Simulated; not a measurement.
# CH7GaSSi at 8 levels of theory: results, times and hardware

CH7GaSSi has 11 atoms, and is taken here with a charge of +1 and with spin multiplicity 2. A run at the CCSD(T)/def2-TZVPP level (261 basis functions) needed 43 s, on one NVIDIA H100 GPU and 2 threads of an AMD EPYC 7R13 (Zen 3). Every run below took under a minute.

Neighbour distances include: Ga–S 2.19 Å, C–S 1.83 Å, Si–C 1.88 Å, Ga–H 1.56 Å. Single points, computed with an electronic-structure code. Settings: unrestricted.

| Method | Basis | Energy (hartree) | Correlation energy (hartree) | Wall time | Hardware | Notes |
| --- | --- | --- | --- | --- | --- | --- |
| PBE-D4 | def2-TZVPP (261 functions) | −2653.90811 | – | 12 s | 2 threads, AMD EPYC 7R13 (Zen 3) |  |
| r²SCAN-D4 | def2-TZVPP (261 functions) | −2654.48946 | – | 23 s | 2 threads, AMD EPYC 7R13 (Zen 3) |  |
| B3LYP-D4 | def2-TZVPP (261 functions) | −2654.68836 | – | 15 s | 2 threads, AMD EPYC 7R13 (Zen 3) |  |
| PBE0-D4 | def2-TZVPP (261 functions) | −2654.01692 | – | 16 s | 2 threads, AMD EPYC 7R13 (Zen 3) |  |
| ωB97M-V | def2-TZVPP (261 functions) | −2654.38842 | – | 46 s | 2 threads, AMD EPYC 7R13 (Zen 3) |  |
| B2PLYP | def2-TZVPP (261 functions) | −2653.91814 | – | 48 s | 2 threads, AMD EPYC 7R13 (Zen 3) | 20 frozen orbitals |
| MP2 | def2-QZVPP (496 functions) | −2652.43136 | −0.95149 | 30 s | 1 × NVIDIA H100 + 2 threads, AMD EPYC 7R13 (Zen 3) | 20 frozen orbitals |
| CCSD(T) | def2-TZVPP (261 functions) | −2652.17452 | −0.75825 | 43 s | 1 × NVIDIA H100 + 2 threads, AMD EPYC 7R13 (Zen 3) | 20 frozen orbitals |

No ratio to PBE-D4/def2-TZVPP is drawn for the higher levels, because of different hardware or settings or searches for a lower state. A busy host probably lengthened the runs of MP2/def2-QZVPP and CCSD(T)/def2-TZVPP.

The CCSD(T)/def2-TZVPP run was launched with `dft run in.yaml --threads 2 --pin off --events-out ev --progress --plain --max-ram 32768MiB --backend cuda --devices 0, --max-vram 18GiB`.

Each time is the wall time of a single run on a shared host, where other jobs can slow it. Other jobs may have used the GPU too. The program was a development build of December 2026, and later builds may differ in speed. Unless noted, its times include a search for a lower state from other starts. Results belong to these settings; their convergence is not shown here.
